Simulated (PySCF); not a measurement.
# AlHBrF at 2 levels of theory: results, times and hardware

The system is AlHBrF in a periodic box. A run at the G₀W₀@PBE0 level (4 atoms, 1×1×1 k mesh) finished in 21 s in PySCF, on 2 threads of an Intel Xeon at 2.7 GHz, building on an earlier run. Every run below took under a minute.

Cell: 4 atoms, edges of 12.000 Å, angles of 90°. Single points, run with PySCF 2.14.0. Settings: Gaussian basis 6-31g* (all-electron); a 1×1×1 k mesh; no spin polarisation; integrals read from an earlier run. Hardware for each run: 2 threads of an Intel Xeon at 2.7 GHz.

| Method | Gap (eV) | Correlation energy (eV/atom) | Wall time | Notes |
| --- | --- | --- | --- | --- |
| RPA@PBE | – | −4.650 | 31 s | 15 frozen bands; time includes a second solve with a finite-size correction |
| G₀W₀@PBE0 | 11.42 | – | 21 s | 15 frozen bands |

No cost ratio is given, because of a start from an earlier run. The 11.42 eV of G₀W₀@PBE0 is a quasiparticle gap; its starting point has 7.63 eV.

The G₀W₀@PBE0 run was launched with `OMP_NUM_THREADS=2 python -u run.py > log`.

Times are wall-clock times, each measured once on a shared host, where other jobs can slow it. Gaps lie between the cell's highest filled and lowest empty level on the k mesh. The results hold for the settings shown, and need not be converged.
